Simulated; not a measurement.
# The cost of calculations on Na8

Na8 has 8 atoms, and is taken here with a charge of +1 and with spin multiplicity 2. A run at the CCSD(T)/def2-SVP level (120 basis functions) needed 5.8 min, on 4 threads of an Arm Neoverse N1, building on an earlier run.

Neighbour distances: Na–Na 3.51 to 3.72 Å. Single points, computed with an electronic-structure code. Settings: unrestricted; no search from other starts; started from an earlier run. Hardware for each run: 4 threads of an Arm Neoverse N1.

| Method | Basis | Energy (hartree) | Correlation energy (hartree) | Wall time | Notes |
| --- | --- | --- | --- | --- | --- |
| PBE | def2-TZVP (256 functions) | −1297.33259 | – | 19 s | also forces |
| revPBE | def2-TZVP (256 functions) | −1297.93174 | – | 18 s |  |
| r²SCAN | def2-TZVP (256 functions) | −1297.99455 | – | 2.1 min |  |
| BHLYP | def2-TZVP (256 functions) | −1298.15767 | – | 52 s |  |
| PBE0 | def2-TZVP (256 functions) | −1297.44229 | – | 50 s |  |
| MP2 | def2-TZVP (256 functions) | −1296.12866 | −1.38825 | 56 s | 8 frozen orbitals |
| CCSD(T) | def2-SVP (120 functions) | −1294.39181 | −0.12107 | 5.8 min | 8 frozen orbitals |

No ratio to PBE/def2-TZVP is drawn for the higher levels, since the runs differ in settings. ⟨S²⟩ of the unrestricted determinant reaches 1.55, against 0.75 for a pure spin state.

The CCSD(T)/def2-SVP run was launched with `dft run in.yaml --threads 4 --pin off --events-out ev --progress --plain --max-ram 4787MiB`.

Times are wall-clock times, each measured once on a host shared with other jobs, which makes it rough. The times of the program are those of a development build of December 2026. Results belong to these settings; their convergence is not shown here.
